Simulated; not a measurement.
# What PBE and r²SCAN cost for Cd3Pb4Te

The system is a crystal of composition Cd3Pb4Te. A run at the r²SCAN level (8 atoms, 6×6×6 k mesh) needed 44 s, on 1 thread of an Intel Xeon at 2.7 GHz. Every run below took under a minute.

Cell: 8 atoms, space group Pm-3m, edges of 6.327 Å, angles of 90°, 31.66 Å³ per atom. Single points with forces and stress, computed with an electronic-structure code. Settings: no spin polarisation. Each run used 1 thread of an Intel Xeon at 2.7 GHz.

| Method | Basis | k mesh | Gap (eV) | Pressure (GPa) | Wall time |
| --- | --- | --- | --- | --- | --- |
| PBE | PAW, 420 eV | 4×4×4 | none | 0.2 | 11 s |
| r²SCAN | PAW, 500 eV | 6×6×6 | none | −1.4 | 44 s |

No cost ratio is given, since the runs differ in settings.

The r²SCAN run was launched with `dft run input.yaml --threads 1 --pin off --max-ram 2560MiB --backend cpu --events-out ev --progress --plain --runs-dir out`.

Times are wall-clock times, each measured once on a host shared with other jobs, which makes it rough. The times of the program are those of a development build of December 2026. Results belong to these settings; their convergence is not shown here.
